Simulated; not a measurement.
# Timings for Pt3B: PBE, PBE0 and more

Pt3B has 4 atoms, and is taken here with a charge of −1 and with spin multiplicity 1. A run at the PBE0-D4/def2-TZVPD level (166 basis functions) finished in 3.9 s, on 4 threads of an Arm Neoverse V1, building on an earlier run. Every run below took under ten seconds.

Neighbour distances: Pt–Pt 2.65 Å, Pt–B 1.88 to 2.01 Å. Single points, run with an electronic-structure code. Settings: def2-TZVPD (166 functions); no search from other starts; core potential; started from an earlier run. Each run used 4 threads of an Arm Neoverse V1.

| Method | Energy (hartree) | HOMO–LUMO gap (eV) | Wall time |
| --- | --- | --- | --- |
| PBE-D4 | −383.14988 | 0.45 | 2.7 s |
| r²SCAN-D4 | −383.16490 | 0.56 | 7.0 s |
| PBE0-D4 | −382.94916 | 1.81 | 3.9 s |

No ratio to PBE-D4 is drawn for r²SCAN-D4 or PBE0-D4, because of a start from an earlier run.

The PBE0-D4 run was launched with `dft run in.yaml --threads 4 --pin off --events-out ev --progress --plain --max-ram 3916MiB`.

Each time is the wall time of a single run on a shared host, where other jobs can slow it. The program was a development build of December 2026, and later builds may differ in speed. Results belong to these settings; their convergence is not shown here.
